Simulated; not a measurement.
# What PBE and HSE06 cost for C10H15In

C10H15In has 26 atoms, and is taken here with a charge of −1 and with spin multiplicity 2. A run at the HSE06-D4/def2-TZVP level (450 basis functions) finished in 6.0 s, on one NVIDIA H100 GPU and 2 threads of an AMD EPYC 7R13 (Zen 3), building on an earlier run. Every run below took under ten seconds.

Neighbour distances: In–C 2.72 Å, C–C 1.44 to 1.50 Å, C–H 1.11 Å. Single points, run with an electronic-structure code. Settings: def2-TZVP (450 functions); unrestricted; no search from other starts; density fitting; core potential. Hardware for each run: one NVIDIA H100 GPU and 2 threads of an AMD EPYC 7R13 (Zen 3).
- PBE-D4 (started from an earlier run): 4.3 s; energy −579.89551 hartree
- HSE06-D4 (started from an earlier run): 6.0 s; energy −579.91585 hartree
- PBE0-D4: 7.0 s; energy −579.94221 hartree

No ratio to PBE-D4 is drawn for HSE06-D4 or PBE0-D4, because of different settings or a start from an earlier run. The highest filled level lies above zero in at least one run, where the extra charge is then held only by the finite basis.

The HSE06-D4 run was launched with `dft run in.yaml --threads 2 --pin off --events-out ev --progress --plain --max-ram 22528MiB --backend cuda --devices 0, --max-vram 18GiB`.

Each time is the wall time of a single run on a shared host, where other jobs can slow it. Other jobs may have used the GPU too. The program was a development build of December 2026, and later builds may differ in speed. Results belong to these settings; their convergence is not shown here.
